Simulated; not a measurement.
# How long does CCSD(T) take for CH5AlFNO?

CH5AlFNO has 10 atoms, and is taken here as neutral and with spin multiplicity 1. A run at the CCSD(T)/def2-TZVPP level (236 basis functions) took 76 s, on 4 threads of an AMD EPYC 7B13 (Zen 3). Every run below took under five minutes.

Neighbour distances include: Al–O 2.01 Å, Al–N 1.85 Å, C–F 1.40 Å, C–O 1.46 Å. Single points, run with an electronic-structure code. Each run used 4 threads of an AMD EPYC 7B13 (Zen 3).

| Method | Basis | Energy (hartree) | Correlation energy (hartree) | HOMO–LUMO gap (eV) | Dipole (D) | Wall time | Notes |
| --- | --- | --- | --- | --- | --- | --- | --- |
| PBE-D4 | def2-TZVPP (236 functions) | −513.09539 | – | 4.91 | 2.17 | 1.8 s | also forces |
| r²SCAN-D4 | def2-TZVPP (236 functions) | −513.36524 | – | 5.68 | 2.23 | 3.3 s | also forces |
| B3LYP-D4 | def2-TZVPP (236 functions) | −513.55786 | – | 6.59 | 2.21 | 3.0 s | also forces |
| PBE0-D4 | def2-TZVPP (236 functions) | −513.12492 | – | 7.04 | – | 2.1 s |  |
| ωB97X-V | def2-TZVPP (236 functions) | −513.39565 | – | 11.32 | – | 4.7 s |  |
| B2PLYP | def2-TZVPP (236 functions) | −513.22441 | – | – | – | 3.5 s | 9 frozen orbitals |
| MP2 | def2-QZVPP (448 functions) | −512.65226 | −1.02617 | – | – | 14 s | 9 frozen orbitals |
| CCSD(T) | def2-TZVPP (236 functions) | −512.61804 | −1.01161 | – | – | 76 s | 9 frozen orbitals |

At the same numerical settings on the same kind of machine, r²SCAN-D4/def2-TZVPP took about 1.9 times as long as PBE-D4/def2-TZVPP, and B3LYP-D4/def2-TZVPP about 1.7 times. No ratio to PBE-D4/def2-TZVPP is drawn for the other higher levels, since the runs differ in settings.

The CCSD(T)/def2-TZVPP run was launched with `dft run in.yaml --threads 4 --pin off --events-out ev --progress --plain --max-ram 10444MiB`.

Each time is the wall time of a single run on a host shared with other jobs, which makes it rough. The times of the program are those of a development build of December 2026. Unless noted, its times include a search for a lower state from other starts. The results hold for the settings shown, and need not be converged.
